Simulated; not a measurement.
# CH6N2OW: results and run times by method

CH6N2OW has 11 atoms, and is taken here with a charge of −1 and with spin multiplicity 2. A run at the PBE0/def2-TZVPD level (248 basis functions) took 17 s, on 2 threads of an Arm Neoverse V1.

Neighbour distances include: W–O 1.90 Å, W–N 1.75 Å, W–C 2.12 Å, O–H 0.96 Å. Single point, run with an electronic-structure code. Settings: def2-TZVP (200 functions); unrestricted; core potential. ωB97X-V took 93 s on 4 threads of an Intel Xeon Platinum 8488C (Sapphire Rapids). Result: energy −293.59136 hartree.

Neighbour distances include: W–O 1.90 Å, W–N 1.75 Å, W–C 2.12 Å, O–H 0.96 Å. Single point, computed with an electronic-structure code. Settings: def2-TZVPD (248 functions); unrestricted; no search from other starts; core potential. PBE0 took 17 s on 2 threads of an Arm Neoverse V1. Result: energy −293.44478 hartree.

The PBE0/def2-TZVPD run was launched with `dft run input.yaml --threads 2 --pin off --max-ram 5220MiB --events-out events.jsonl --progress --plain --runs-dir runs`.

Each time is the wall time of a single run on a shared host, where other jobs can slow it. The program was a development build of December 2026, and later builds may differ in speed. Unless noted, its times include a search for a lower state from other starts. The results hold for the settings shown, and need not be converged.
